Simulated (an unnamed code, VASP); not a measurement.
ZnGeAs2: results and run times by method

The system is a crystal of composition ZnGeAs2. A run at the G₀W₀@PBE level (8 atoms, 4×4×4 k mesh) finished in 77 s in the unnamed code, on one NVIDIA H100 GPU and 2 threads of an AMD EPYC 7R13 (Zen 3).

Cell: 8 atoms, space group I-42d, edges of 6.867 Å, angles of 131.2°, 131.2° and 71.4°, 22.40 Å³ per atom. Single points, computed with the unnamed code. Settings: a 4×4×4 k mesh; no spin polarisation.

Method       Basis        Gap (eV)  Pressure (GPa)  Largest force (eV/Å)  Wall time  Hardware                                            Notes
PBE          PAW, 420 eV  0.33      3.6             0.870                 12 s       1 thread, Arm Neoverse V2                           also forces and stress
r²SCAN       PAW, 500 eV  0.77      0.9             0.782                 8.9 s      2 threads, Intel Xeon 6975P-C (Granite Rapids)      also forces and stress
HSE06        PAW, 420 eV  1.21      1.6             0.656                 96 s       1 × NVIDIA H100 + 2 threads, AMD EPYC 7R13 (Zen 3)  also forces, stress, bands on a path and fields on a grid
PBE0         PAW, 420 eV  1.78      1.4             0.656                 96 s       1 × NVIDIA H100 + 2 threads, AMD EPYC 7R13 (Zen 3)  also forces, stress and bands on a path
G₀W₀@HSE06   PAW, 420 eV  1.56      –               –                     74 s       1 × NVIDIA H100 + 2 threads, AMD EPYC 7R13 (Zen 3)  406 empty bands; screening to 100 eV; contour deformation
G₀W₀@PBE     PAW, 420 eV  0.94      –               –                     77 s       1 × NVIDIA H100 + 2 threads, AMD EPYC 7R13 (Zen 3)  902 empty bands; screening to 170 eV; contour deformation
G₀W₀@PBEsol  PAW, 420 eV  0.92      –               –                     66 s       1 × NVIDIA H100 + 2 threads, AMD EPYC 7R13 (Zen 3)  902 empty bands; screening to 170 eV; contour deformation

No ratio to PBE is drawn for the higher levels, since the runs differ in hardware and settings. The gap is 0.88 eV wider with HSE06 than with PBE. The 1.56 eV of G₀W₀@HSE06 is a quasiparticle gap; its starting point has 1.21 eV. The forces show that the atoms are well away from equilibrium.

The starting cell is the same as above. Relaxations of cell and atoms, computed with VASP 6.6.1. Settings: a 6×6×6 k mesh; no spin polarisation.

Method  Basis                       Relaxed volume (Å³/atom)  Gap (eV)  Hardware
PBEsol  PAW (As, Ge_d, Zn), 500 eV  22.43                     0.14      1 MPI rank, Intel Xeon
r²SCAN  PAW (As, Ge_d, Zn), 550 eV  22.55                     0.57      4 MPI ranks, Intel Xeon Platinum 8488C (Sapphire Rapids)

r²SCAN includes a first relaxation with PBE.

Each step of the r²SCAN (VASP) run was launched with:
    mpirun -np 4 vasp_std > vasp.out

Times are wall-clock times, each measured once on a host shared with other jobs, which makes it rough. Other jobs may have used the GPU too. The times of the unnamed code are those of a development build of December 2026. Gaps are read on the k mesh, which can miss the band edges. Results belong to these settings; their convergence is not shown here.
